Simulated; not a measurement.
# SnHSF at 2 levels of theory: results, times and hardware

SnHSF (SMILES [F][Sn][SH]) has 4 atoms, and is taken here as neutral and with spin multiplicity 3, which need not be its ground state. A run at the CCSD(T)/def2-TZVP level (124 basis functions) took 61 s, on 2 threads of an Arm Neoverse V2.

Neighbour distances: Sn–S 2.47 Å, Sn–F 1.96 Å, S–H 1.35 Å. Single point, computed with an electronic-structure code. Settings: def2-TZVP (124 functions); unrestricted; core potential. CCSD(T) (10 frozen orbitals) took 61 s on 2 threads of an Arm Neoverse V2. Result: energy −711.70725 hartree, correlation energy −0.73887 hartree.

Another geometry was used too. Neighbour distances: Sn–S 2.45 Å, Sn–F 1.97 Å, S–H 1.35 Å. Single point, computed with an electronic-structure code. Settings: def2-TZVPD (151 functions); unrestricted; core potential. PBE0 took 5.7 s on 2 threads of an Arm Neoverse V2. Result: energy −712.74696 hartree.

The CCSD(T)/def2-TZVP run was launched with `dft run input.yaml --threads 2 --pin off --max-ram 5220MiB --events-out events.jsonl --progress --plain --runs-dir runs`.

Times are wall-clock times, each measured once on a shared host, where other jobs can slow it. The times of the program are those of a development build of December 2026. Unless noted, its times include a search for a lower state from other starts. Results belong to these settings; their convergence is not shown here.
